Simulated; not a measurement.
# How long does ωB97X-V take for CH3AlF2?

CH3AlF2 has 7 atoms, and is taken here with a charge of −1 and with spin multiplicity 2. A run at the ωB97X-V/cc-pVTZ level (166 basis functions) needed 21 s, on 2 threads of an Arm Neoverse V1.

Neighbour distances include: Al–F 1.65 Å, Al–C 1.97 Å, C–F 1.39 Å, Al–H 1.58 Å. Single point with forces, computed with an electronic-structure code. Settings: cc-pVTZ (166 functions); unrestricted. ωB97X-V took 21 s on 2 threads of an Arm Neoverse V1. Result: energy −482.02994 hartree.

Another geometry was used too. Neighbour distances: Al–F 1.57 Å, Al–C 1.89 Å, Al–H 1.61 Å, C–H 0.84 Å. No bond of normal length joins F, CH2AlF and H, which come within 1.53 Å. The geometry need not be a minimum. Single point with forces, computed with an electronic-structure code. Settings: def2-SVPD (114 functions); restricted open-shell; scalar-relativistic. SVWN5 took 3.5 s on 2 threads of an Arm Neoverse V1. Result: energy −479.53728 hartree.

The ωB97X-V/cc-pVTZ run was launched with `dft run in.yaml --threads 2 --pin off --events-out ev --progress --plain --max-ram 4352MiB`.

Each time is the wall time of a single run on a shared host, where other jobs can slow it. The program was a development build of December 2026, and later builds may differ in speed. Unless noted, its times include a search for a lower state from other starts. The results hold for the settings shown, and need not be converged.
